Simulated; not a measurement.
GaBH2SClF: results and run times by method

GaBH2SClF has 7 atoms, and is taken here with a charge of +1 and with spin multiplicity 2. A run at the B2PLYP/6-31G* level (100 basis functions) took 4.9 s, on 4 threads of an Arm Neoverse V2. Every run below took under ten seconds.

Neighbour distances include: Ga–F 1.78 Å, Ga–B 2.09 Å, B–Cl 1.75 Å, B–S 1.77 Å. Single points, computed with an electronic-structure code. Settings: unrestricted. Each run used 4 threads of an Arm Neoverse V2.

Method  Basis                    Energy (hartree)  Wall time  Notes
PBE0    pcseg-2 (199 functions)  −2908.34283       9.0 s      also forces
B2PLYP  6-31G* (100 functions)   −2907.81115       4.9 s      21 frozen orbitals

No cost ratio is given, since the runs differ in settings.

The B2PLYP/6-31G* run was launched with:
    dft run in.yaml --threads 4 --pin off --events-out ev --progress --plain --max-ram 10444MiB

Times are wall-clock times, each measured once on a shared host, where other jobs can slow it. The program was a development build of December 2026, and later builds may differ in speed. Unless noted, its times include a search for a lower state from other starts. The results hold for the settings shown, and need not be converged.
